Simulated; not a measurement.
How long does CCSD(T) take for CH3ClSSi?

CH3ClSSi (SMILES CS[Si]Cl) has 7 atoms, and is taken here as neutral and with spin multiplicity 1. A run at the CCSD(T)/def2-QZVPP level (357 basis functions) took 13 s, on one NVIDIA H100 GPU and 2 threads of an AMD EPYC 7R13 (Zen 3). Every run below took under a minute.

Neighbour distances: Si–Cl 2.10 Å, Si–S 2.12 Å, C–S 1.81 Å, C–H 1.09 Å. Single points, computed with an electronic-structure code.

Method        Basis                       Energy (hartree)  Correlation energy (hartree)  HOMO–LUMO gap (eV)  Dipole (D)  Wall time  Hardware                                            Notes
BLYP-D4       def2-TZVPP (199 functions)  −1187.88790       –                             3.11                –           1.7 s      2 threads, AMD EPYC 7R13 (Zen 3)
revPBE-D4     def2-TZVPP (199 functions)  −1187.69048       –                             3.10                –           1.8 s      2 threads, AMD EPYC 7R13 (Zen 3)
B97M-V        def2-TZVPP (199 functions)  −1187.60277       –                             3.50                –           7.0 s      2 threads, AMD EPYC 7R13 (Zen 3)
r²SCAN-D4     def2-TZVPP (199 functions)  −1187.78722       –                             3.35                1.74        4.1 s      2 threads, AMD EPYC 7R13 (Zen 3)                    also forces
CAM-B3LYP-D4  def2-TZVPP (199 functions)  −1187.90425       –                             7.23                –           2.8 s      2 threads, AMD EPYC 7R13 (Zen 3)
HSE06-D4      def2-TZVPP (199 functions)  −1187.41751       –                             4.12                –           3.1 s      2 threads, AMD EPYC 7R13 (Zen 3)
PBE0-D4       def2-TZVPP (199 functions)  −1187.44154       –                             4.89                –           2.7 s      2 threads, AMD EPYC 7R13 (Zen 3)
B2PLYP        def2-TZVPP (199 functions)  −1187.48061       –                             –                   –           4.4 s      2 threads, AMD EPYC 7R13 (Zen 3)                    16 frozen orbitals
RPA@PBE       def2-TZVPP (199 functions)  −1186.70925       −1.08982                      –                   –           5.5 s      2 threads, AMD EPYC 7R13 (Zen 3)                    16 frozen orbitals
CCSD(T)       def2-TZVPP (199 functions)  −1186.39664       −0.72487                      –                   –           3.6 s      1 × NVIDIA H100 + 2 threads, AMD EPYC 7R13 (Zen 3)  16 frozen orbitals
CCSD(T)       def2-QZVPP (357 functions)  −1186.48399       −0.77801                      –                   –           13 s       1 × NVIDIA H100 + 2 threads, AMD EPYC 7R13 (Zen 3)  16 frozen orbitals

On like hardware and at like settings, B97M-V/def2-TZVPP took about 4.1 times as long as BLYP-D4/def2-TZVPP, PBE0-D4/def2-TZVPP about 1.6 times and B2PLYP/def2-TZVPP about 2.6 times. No ratio to BLYP-D4/def2-TZVPP is drawn for some of the others, because of different hardware or settings or possibly different loads on the hosts.

The CCSD(T)/def2-QZVPP run was launched with:
    dft run in.yaml --threads 2 --pin off --events-out ev --progress --plain --max-ram 22528MiB --backend cuda --devices 0, --max-vram 18GiB

Each time is the wall time of a single run on a host shared with other jobs, which makes it rough. Other jobs may have used the GPU too. The program was a development build of December 2026, and later builds may differ in speed. Unless noted, its times include a search for a lower state from other starts. The results hold for the settings shown, and need not be converged.
